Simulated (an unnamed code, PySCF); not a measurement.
What PBE and CCSD(T) cost for GeSiH5O2F

GeSiH5O2F (SMILES [OH][GeH2][SiH](O)F) has 10 atoms, and is taken here as neutral and with spin multiplicity 1. A run at the CCSD(T)/def2-TZVPP level (253 basis functions) needed 4.5 min in the unnamed code, on 4 threads of an Arm Neoverse V2.

Neighbour distances include: Ge–Si 2.39 Å, Ge–O 1.79 Å, Si–F 1.60 Å, Si–O 1.64 Å. Single points, computed with the unnamed code. Hardware for each run: 4 threads of an Arm Neoverse V2.

Method      Basis                       Energy (hartree)  Correlation energy (hartree)  HOMO–LUMO gap (eV)  Dipole (D)  Wall time  Notes
LDA         def2-TZVPP (253 functions)  −2614.00712       –                             5.04                –           1.5 s
BLYP-D4     def2-TZVPP (253 functions)  −2620.09052       –                             5.16                –           3.3 s
B97M-V      def2-TZVPP (253 functions)  −2619.51465       –                             5.80                –           9.5 s
r²SCAN-D4   def2-TZVPP (253 functions)  −2619.91235       –                             5.84                2.69        5.5 s      also forces
HSE06-D4    def2-TZVPP (253 functions)  −2619.40539       –                             6.65                –           3.9 s
PBE0-D4     def2-TZVPP (253 functions)  −2619.42269       –                             7.42                –           4.2 s
r²SCANh-D4  def2-TZVPP (253 functions)  −2619.88791       –                             6.67                –           6.5 s
B2PLYP      def2-TZVPP (253 functions)  −2619.42316       –                             –                   –           6.0 s      17 frozen orbitals
MP2         def2-QZVPP (480 functions)  −2618.15772       −1.44688                      –                   –           23 s       17 frozen orbitals
RPA@PBE     def2-TZVPP (253 functions)  −2618.29019       −1.72785                      –                   –           6.5 s      17 frozen orbitals
CCSD(T)     def2-TZVPP (253 functions)  −2617.81552       −1.16862                      –                   –           4.5 min    17 frozen orbitals

On like hardware and at like settings, B2PLYP/def2-TZVPP took about 4.1 times as long as LDA/def2-TZVPP, RPA@PBE/def2-TZVPP about 4.5 times and CCSD(T)/def2-TZVPP about 190 times. No ratio to LDA/def2-TZVPP is drawn for r²SCAN-D4/def2-TZVPP or MP2/def2-QZVPP, since the runs differ in settings.

Another geometry was used too. Neighbour distances include: Ge–Si 2.38 Å, Ge–O 1.79 Å, Si–F 1.60 Å, Si–O 1.63 Å. Single points, computed with the unnamed code.

Method   Basis                       Energy (hartree)  Correlation energy (hartree)  HOMO–LUMO gap (eV)  Dipole (D)  Wall time  Hardware                                            Notes
PBE-D4   def2-TZVPP (253 functions)  −2619.33933       –                             5.41                0.62        3.5 s      2 threads, AMD EPYC 7R13 (Zen 3)                    also forces
MP2      def2-QZVPP (480 functions)  −2618.15767       −1.44520                      –                   –           15 s       1 × NVIDIA H100 + 2 threads, AMD EPYC 7R13 (Zen 3)  17 frozen orbitals
CCSD(T)  def2-TZVPP (253 functions)  −2617.81553       −1.16705                      –                   –           13 s       1 × NVIDIA H100 + 2 threads, AMD EPYC 7R13 (Zen 3)  17 frozen orbitals

No ratio to PBE-D4/def2-TZVPP is drawn for MP2/def2-QZVPP or CCSD(T)/def2-TZVPP, since the runs differ in hardware and settings.

Neighbour distances include: Ge–Si 2.38 Å, Ge–O 1.79 Å, Si–F 1.60 Å, Si–O 1.63 Å. Single points with forces, computed with PySCF 2.14.0. Hardware for each run: 1 thread of an Intel Xeon at 2.5 GHz (Skylake/Cascade Lake).

Method  Basis                     Energy (hartree)  Correlation energy (hartree)  HOMO–LUMO gap (eV)  Dipole (D)  Notes
PBE     6-311G** (154 functions)  −2619.23293       –                             5.33                0.73
HF      def2-SVP (117 functions)  −2615.94121       –                             14.15               0.57
PBE0    def2-SVP (117 functions)  −2618.71882       –                             7.89                0.67
MP2     def2-SVP (117 functions)  −2616.82391       −0.88269                      –                   –           17 frozen orbitals

Neighbour distances at the start include: Ge–Si 2.31 Å, Ge–O 1.76 Å, Si–F 1.62 Å, Si–O 1.61 Å. Geometry optimisation, computed with the unnamed code. Settings: def2-TZVP (208 functions). PBE0-D4 took 47 s on one NVIDIA H100 GPU and 2 threads of an AMD EPYC 7R13 (Zen 3). Result: energy −2619.41828 hartree, dipole 0.57 D.

The CCSD(T)/def2-TZVPP (CPU) run was launched with:
    dft run in.yaml --threads 4 --pin off --events-out ev --progress --plain --max-ram 10444MiB

Times are wall-clock times, each measured once on a shared host, where other jobs can slow it. Other jobs may have used the GPU too. The unnamed code was a development build of December 2026, and later builds may differ in speed. Unless noted, its times include a search for a lower state from other starts. Results belong to these settings; their convergence is not shown here.
